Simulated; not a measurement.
Timings for C6H11Cl: HF and r²SCAN

C6H11Cl (SMILES CC(C)C1(Cl)CC1) has 18 atoms, and is taken here as neutral and with spin multiplicity 1. A run at the r²SCAN-D4/def2-SVP level (157 basis functions) took 2.9 s, on 4 threads of an Arm Neoverse V1. Every run below took under ten seconds.

Neighbour distances: C–Cl 1.78 Å, C–C 1.50 to 1.53 Å, C–H 1.08 to 1.10 Å. Single points, run with an electronic-structure code. Hardware for each run: 4 threads of an Arm Neoverse V1.

Method     Basis                     Energy (hartree)  Wall time  Notes
r²SCAN-D4  def2-SVP (157 functions)  −694.94606        2.9 s      no search from other starts
HF         STO-3G (50 functions)     −685.40620        0.22 s

No ratio is drawn from the two times, since the runs differ in settings.

The r²SCAN-D4/def2-SVP run was launched with:
    dft run input.yaml --threads 4 --pin off --max-ram 7830MiB --events-out events.jsonl --progress --plain --runs-dir runs

Times are wall-clock times, each measured once on a host shared with other jobs, which makes it rough. The program was a development build of December 2026, and later builds may differ in speed. Unless noted, its times include a search for a lower state from other starts. The results hold for the settings shown, and need not be converged.
